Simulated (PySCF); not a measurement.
# What ωB97X-D and PBE0 cost for C6H9FO2

C6H9FO2 (SMILES CCOC1=C(F)COC1) has 18 atoms, and is taken here as neutral and with spin multiplicity 1. An NMR calculation at the PBE0/pcSseg-1 level (198 basis functions) took 39 s in PySCF, on 1 thread of an Intel Xeon Platinum 8259CL (Cascade Lake).

Neighbour distances: C–F 1.33 Å, C–O 1.33 to 1.42 Å, C–C 1.34 to 1.51 Å, C–H 1.10 to 1.11 Å. NMR calculations, run with PySCF 2.14.0 (with in-house routines). Settings: pcSseg-1 (198 functions); density fitting. Each run used 1 thread of an Intel Xeon Platinum 8259CL (Cascade Lake).

| Method | Mean C shielding (ppm) | Mean H shielding (ppm) | HOMO–LUMO gap (eV) | Wall time | Notes |
| --- | --- | --- | --- | --- | --- |
| PBE0 | 101.2 | 27.76 | 7.40 | 39 s | continuum solvent, dichloromethane |
| ωB97X-D | 101.1 | 28.02 | 11.02 | 49 s |  |

No ratio is drawn from the two times, since the runs differ in settings.

Times are wall-clock times, each measured once on a shared host, where other jobs can slow it. Results belong to these settings; their convergence is not shown here.
